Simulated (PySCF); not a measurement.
# Timings for C5H6O: KT3 and PBE0

C5H6O (SMILES OCC=C1C=C1) has 12 atoms, and is taken here as neutral and with spin multiplicity 1. An NMR calculation at the PBE0/pcSseg-1 level (132 basis functions) took 9.9 s in PySCF, on 1 thread of an Arm Neoverse V1.

Neighbour distances: C–O 1.42 Å, C–C 1.31 to 1.50 Å, O–H 0.96 Å, C–H 1.06 to 1.10 Å. NMR calculations, run with PySCF 2.14.0 (with in-house routines). Settings: density fitting. Hardware for each run: 1 thread of an Arm Neoverse V1.
- KT3 (ANO-RCC-VDZP, 114 functions): 47 s; mean C shielding 88.5 ppm, mean H shielding 26.65 ppm, HOMO–LUMO gap 3.45 eV
- PBE0 (pcSseg-1, 132 functions; also field gradients): 9.9 s; mean C shielding 75.3 ppm, mean H shielding 26.55 ppm, HOMO–LUMO gap 5.45 eV

No ratio is drawn from the two times, since the runs differ in settings.

Each time is the wall time of a single run on a shared host, where other jobs can slow it. The results hold for the settings shown, and need not be converged.
